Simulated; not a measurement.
# How long does r²SCAN take for SnBr4?

The system is a crystal of composition SnBr4. A run at the r²SCAN level (5 atoms, 4×4×8 k mesh) finished in 19 s, on 1 thread of an Intel Xeon Platinum 8375C (Ice Lake). Every run below took under a minute.

Starting cell: 5 atoms, space group Cmmm, edges of 6.231, 6.231 and 3.859 Å, angles of 90°, 90° and 92.8°, 29.93 Å³ per atom. Relaxation of cell and atoms, computed with an electronic-structure code. Settings: plane waves to 420 eV with PAW; a 2×2×3 k mesh; no spin polarisation. PBE took 11 s on 1 thread of an Intel Xeon Platinum 8375C (Ice Lake). Result: relaxed volume 37.76 Å³/atom, gap 0.98 eV.

Another cell: 5 atoms, space group Cmmm, edges of 7.093, 7.093 and 3.998 Å, angles of 90°, 90° and 103.3°, 39.15 Å³ per atom. Single point with forces and stress, computed with an electronic-structure code. Settings: plane waves to 500 eV with PAW; a 4×4×8 k mesh; no spin polarisation. r²SCAN took 19 s on 1 thread of an Intel Xeon Platinum 8375C (Ice Lake). Result: gap 1.41 eV, pressure −1.2 GPa, largest force 0.259 eV/Å.

The r²SCAN run was launched with `dft run input.yaml --threads 1 --pin off --max-ram 2560MiB --backend cpu --events-out ev --progress --plain --runs-dir out`.

Each time is the wall time of a single run on a shared host, where other jobs can slow it. The times of the program are those of a development build of December 2026. Gaps are read on the k mesh, which can miss the band edges. Results belong to these settings; their convergence is not shown here.
